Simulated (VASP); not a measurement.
# The cost of calculations on Hf3Pb4TeO13

The system is a periodic cell of composition Hf3Pb4TeO13. A run at the r²SCAN level (21 atoms, 4×4×4 k mesh) finished in 34 min in VASP, with 1 MPI rank on an Intel Xeon 6975P-C (Granite Rapids).

Cell: 21 atoms, space group R3m, edges of 7.627 Å, angles of 60.1°, 14.97 Å³ per atom. Single points with forces, stress and field gradients, run with VASP 6.6.1. Settings: plane waves to 520 eV with PAW (Hf_pv, O, Pb_d, Te); a 4×4×4 k mesh; no spin polarisation. Each one ran with 1 MPI rank on an Intel Xeon 6975P-C (Granite Rapids).

| Method | Gap (eV) | Pressure (GPa) | Largest force (eV/Å) | Wall time |
| --- | --- | --- | --- | --- |
| PBE | 1.52 | −0.4 | 0.063 | 16 min |
| r²SCAN | 1.86 | −5.2 | 0.422 | 34 min |

No cost ratio is given, since the runs differ in settings. From PBE to r²SCAN the gap goes from 1.52 to 1.86 eV. The time of r²SCAN includes a first step with PBE, which took 9.4 min.

Each step of the r²SCAN run was launched with `mpirun -np 1 vasp_std > vasp.out`.

Each time is the wall time of a single run on a shared host, where other jobs can slow it. Gaps are read on the k mesh, which can miss the band edges. The results hold for the settings shown, and need not be converged.
